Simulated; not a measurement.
# What r²SCAN and CCSD(T) cost for AlN2H5Cl

AlN2H5Cl (SMILES [Cl][AlH-]1[NH2+][NH2+]1) has 9 atoms, and is taken here with a charge of +1 and with spin multiplicity 1. A run at the CCSD(T)/def2-SVP level (89 basis functions) finished in 6.3 s, on 1 thread of an Intel Xeon Platinum 8488C (Sapphire Rapids). Every run below took under ten seconds.

Neighbour distances include: Al–Cl 2.07 Å, Al–N 2.03 Å, N–N 1.47 Å, Al–H 1.55 Å. Single points, computed with an electronic-structure code. Each one ran with 1 thread of an Intel Xeon Platinum 8488C (Sapphire Rapids).
- MP2 (def2-TZVPP, 216 functions; 12 frozen orbitals): 7.5 s; energy −813.82776 hartree, correlation energy −0.68684 hartree
- CCSD(T) (def2-SVP, 89 functions; 12 frozen orbitals): 6.3 s; energy −813.35892 hartree, correlation energy −0.59366 hartree

No ratio is drawn from the two times, since the runs differ in settings.

Another geometry was used too. Neighbour distances include: Al–Cl 1.99 Å, Al–N 2.08 Å, N–N 1.45 Å, Al–H 1.50 Å. Single point, computed with an electronic-structure code. Settings: def2-SVP (89 functions); no search from other starts. r²SCAN-D4 took 1.8 s on 1 thread of an Intel Xeon Platinum 8488C (Sapphire Rapids). Result: energy −814.52916 hartree, HOMO–LUMO gap 7.71 eV.

The CCSD(T)/def2-SVP run was launched with `dft run input.yaml --threads 1 --pin off --max-ram 2610MiB --events-out events.jsonl --progress --plain --runs-dir runs`.

Each time is the wall time of a single run on a shared host, where other jobs can slow it. The program was a development build of December 2026, and later builds may differ in speed. Unless noted, its times include a search for a lower state from other starts. Results belong to these settings; their convergence is not shown here.
